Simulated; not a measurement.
# GaNH2Cl2: results and run times by method

GaNH2Cl2 has 6 atoms, and is taken here as neutral and with spin multiplicity 3, which need not be its ground state. A run at the CCSD(T)/def2-SVP level (92 basis functions) needed 11 s, on 2 threads of an Intel Xeon 6975P-C (Granite Rapids). Every run below took under a minute.

Neighbour distances: Ga–Cl 2.13 Å, Ga–N 1.79 Å, N–H 1.01 Å. Single points, computed with an electronic-structure code. Settings: def2-TZVP (165 functions); unrestricted; no search from other starts. Hardware for each run: 4 threads of an Arm Neoverse V1.

| Method | Energy (hartree) | Wall time | Notes |
| --- | --- | --- | --- |
| PBE-D4 | −2900.49013 | 6.5 s | started from an earlier run |
| r²SCAN-D4 | −2901.11615 | 8.5 s | started from an earlier run |
| PBE0-D4 | −2900.59545 | 5.5 s |  |

No ratio to PBE-D4 is drawn for r²SCAN-D4 or PBE0-D4, because of different settings or a start from an earlier run.

Another geometry was used too. Neighbour distances: Ga–Cl 2.19 to 2.27 Å, Ga–N 2.04 Å, N–H 1.02 to 1.03 Å. Single points, computed with an electronic-structure code. Settings: unrestricted. Each run used 2 threads of an Intel Xeon 6975P-C (Granite Rapids).

| Method | Basis | Energy (hartree) | Correlation energy (hartree) | Wall time | Notes |
| --- | --- | --- | --- | --- | --- |
| MP2 | def2-TZVPP (191 functions) | −2898.74552 | −0.76272 | 6.3 s | 20 frozen orbitals |
| CCSD(T) | def2-SVP (92 functions) | −2897.99928 | −0.64913 | 11 s | 20 frozen orbitals |

No ratio is drawn from the two times, since the runs differ in settings.

The CCSD(T)/def2-SVP run was launched with `dft run input.yaml --threads 2 --pin off --max-ram 5220MiB --events-out events.jsonl --progress --plain --runs-dir runs`.

Each time is the wall time of a single run on a shared host, where other jobs can slow it. The program was a development build of December 2026, and later builds may differ in speed. Unless noted, its times include a search for a lower state from other starts. The results hold for the settings shown, and need not be converged.
